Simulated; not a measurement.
# Timings for SiBr4: PBE and r²SCAN

The system is a crystal of composition SiBr4. A run at the r²SCAN level (10 atoms, 4×4×4 k mesh) took 66 s, on 1 thread of an Intel Xeon at 2.7 GHz. Every run below took under ten minutes.

Cell: 10 atoms, space group P4_2/nmc, edges of 8.741, 8.741 and 6.470 Å, angles of 90°, 49.43 Å³ per atom. Single points with forces and stress, run with an electronic-structure code. Settings: a 4×4×4 k mesh; no spin polarisation. Each run used 1 thread of an Intel Xeon at 2.7 GHz.

| Method | Basis | Gap (eV) | Pressure (GPa) | Largest force (eV/Å) | Wall time | Notes |
| --- | --- | --- | --- | --- | --- | --- |
| PBE | PAW, 420 eV | 4.02 | 0.0 | 0.003 | 6.7 min | also bands on a path, DOS, Bader charges, populations and fields on a grid |
| r²SCAN | PAW, 500 eV | 4.63 | −0.7 | 0.260 | 66 s |  |

No ratio is drawn from the two times, since the runs differ in settings.

The r²SCAN run was launched with `dft run input.yaml --threads 1 --pin off --max-ram 2560MiB --backend cpu --events-out ev --progress --plain --runs-dir out`.

Times are wall-clock times, each measured once on a host shared with other jobs, which makes it rough. The program was a development build of December 2026, and later builds may differ in speed. Gaps are read on the k mesh, which can miss the band edges. The results hold for the settings shown, and need not be converged.
